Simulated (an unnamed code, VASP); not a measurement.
The cost of calculations on CuAl3

The system is a crystal of composition CuAl3. A run at the HSE06 level (4 atoms, 6×6×6 k mesh) needed 8.5 min in the unnamed code, on 2 threads of an Arm Neoverse V1.

Cell: 4 atoms, space group Pm-3m, edges of 3.929 Å, angles of 90°, 15.16 Å³ per atom. Single points with forces and stress, run with the unnamed code. Settings: no spin polarisation.

Method  Basis                         k mesh    Gap (eV)  Pressure (GPa)  Wall time  Hardware                    Notes
PBE     PAW (an earlier set), 520 eV  12×12×12  none      0.0             7.7 s      2 threads, Arm Neoverse N1
r²SCAN  PAW, 500 eV                   12×12×12  none      −3.0            66 s       1 thread, Arm Neoverse V1   also bands on a path, DOS, Bader charges and populations
HSE06   PAW, 420 eV                   6×6×6     none      −0.4            8.5 min    2 threads, Arm Neoverse V1  also bands on a path, DOS, populations and fields on a grid

No ratio to PBE is drawn for r²SCAN or HSE06, since the runs differ in hardware and settings.

The cell is the same as above. Single points, run with VASP 6.6.1. Settings: plane waves to 520 eV with PAW (Al, Cu); no spin polarisation.

Method  k mesh    Gap (eV)  Pressure (GPa)
LDA     12×12×12  none      −5.2
r²SCAN  12×12×12  none      −3.2
HSE06   6×6×6     none      −0.4

Starting cell: 4 atoms, space group Pm-3m, edges of 3.924 Å, angles of 90°, 15.11 Å³ per atom. Relaxations of cell and atoms, computed with the unnamed code. Further output: fields on a grid. Settings: a 12×12×12 k mesh; no spin polarisation.

Method  Basis                         Relaxed volume (Å³/atom)  Gap (eV)  Wall time  Hardware
PBE     PAW (an earlier set), 520 eV  15.16                     none      24 s       2 threads, Arm Neoverse N1
r²SCAN  PAW, 500 eV                   14.71                     none      1.9 min    1 thread, AMD EPYC 7571

No cost ratio is given, since the runs differ in hardware and settings.

The HSE06 (unnamed code) run was launched with:
    dft run input.yaml --threads 2 --pin off --max-ram 5120MiB --backend cpu --events-out ev --progress --plain --runs-dir out

Each time is the wall time of a single run on a shared host, where other jobs can slow it. The times of the unnamed code are those of a development build of December 2026. Results belong to these settings; their convergence is not shown here.
